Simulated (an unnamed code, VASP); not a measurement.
# The cost of calculations on Si24O47F

The system is a supercell of composition Si24O47F. A run at the HSE06 level (72 atoms, 1×1×1 k mesh) finished in 2.1 min in the unnamed code, on 8 threads of an Intel Xeon Platinum 8259CL (Cascade Lake), building on an earlier run.

Cell: 72 atoms, edges of 10.042, 10.042 and 11.019 Å, angles of 90°, 90° and 120°, 13.36 Å³ per atom. Single points with forces, computed with the unnamed code. Settings: spin-polarised; total moment held. Hardware for each run: 8 threads of an Intel Xeon Platinum 8259CL (Cascade Lake).

| Method | Basis | k mesh | Gap (eV) | Largest force (eV/Å) | Net moment (μB) | Wall time | Notes |
| --- | --- | --- | --- | --- | --- | --- | --- |
| PBE | PAW (an earlier set), 420 eV | 2×2×2 shifted | 1.68 | 0.057 | 1.00 | 73 s | started from an earlier run; also populations, field gradients and analysis of states |
| r²SCAN | PAW (an earlier set), 500 eV | 1×1×1 | 2.45 | 0.558 | 1.00 | 27 s |  |
| HSE06 | PAW (an earlier set), 420 eV | 1×1×1 | 3.07 | 0.701 | 1.00 | 2.1 min | started from an earlier run; also populations, field gradients and analysis of states |

No ratio to PBE is drawn for r²SCAN or HSE06, since the runs differ in settings.

The cell is the same as above. Single points with forces, stress and populations, run with VASP 6.6.1. Settings: a 1×1×1 k mesh; spin-polarised; total moment held.

| Method | Basis | Pressure (GPa) | Largest force (eV/Å) | Net moment (μB) | Hardware |
| --- | --- | --- | --- | --- | --- |
| PBE | PAW (F, O, Si), 520 eV | 0.5 | 0.183 | 1.00 | 1 × NVIDIA H100 + 1 MPI rank, AMD EPYC 7R13 (Zen 3) |
| r²SCAN | PAW (F, O, Si), 580 eV | −4.8 | 0.420 | 1.00 | 1 × NVIDIA H100 + 4 MPI ranks, AMD EPYC 7R13 (Zen 3) |

The HSE06 run was launched with `dft run input.yaml --threads 8 --pin off --max-ram 19783MiB --backend cpu --events-out ev --progress --plain --runs-dir out`.

Each time is the wall time of a single run on a shared host, where other jobs can slow it. The times of the unnamed code are those of a development build of December 2026. With spin, its times can include a search for a lower state. Gaps lie between the cell's highest filled and lowest empty level on the k mesh. The 1×1×1 mesh is coarse, and a denser one would cost more. Results belong to these settings; their convergence is not shown here.
